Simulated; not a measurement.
# C5H5ClO3 at 2 levels of theory: results, times and hardware

C5H5ClO3 (SMILES O=COC1OCC=C1Cl) has 14 atoms, and is taken here as neutral and with spin multiplicity 1. A run at the r²SCAN-D4/def2-SVP level (155 basis functions) finished in 2.5 s, on 4 threads of an Arm Neoverse V1. Every run below took under ten seconds.

Neighbour distances: C–Cl 1.70 Å, C–O 1.19 to 1.44 Å, C–C 1.33 to 1.51 Å, C–H 1.07 to 1.10 Å. Single points, run with an electronic-structure code. Each one ran with 4 threads of an Arm Neoverse V1.
- r²SCAN-D4 (def2-SVP, 155 functions; no search from other starts): 2.5 s; energy −878.67588 hartree
- HF (STO-3G, 54 functions): 0.28 s; energy −866.00202 hartree

No ratio is drawn from the two times, since the runs differ in settings.

The r²SCAN-D4/def2-SVP run was launched with `dft run input.yaml --threads 4 --pin off --max-ram 7830MiB --events-out events.jsonl --progress --plain --runs-dir runs`.

Each time is the wall time of a single run on a shared host, where other jobs can slow it. The program was a development build of December 2026, and later builds may differ in speed. Unless noted, its times include a search for a lower state from other starts. Results belong to these settings; their convergence is not shown here.
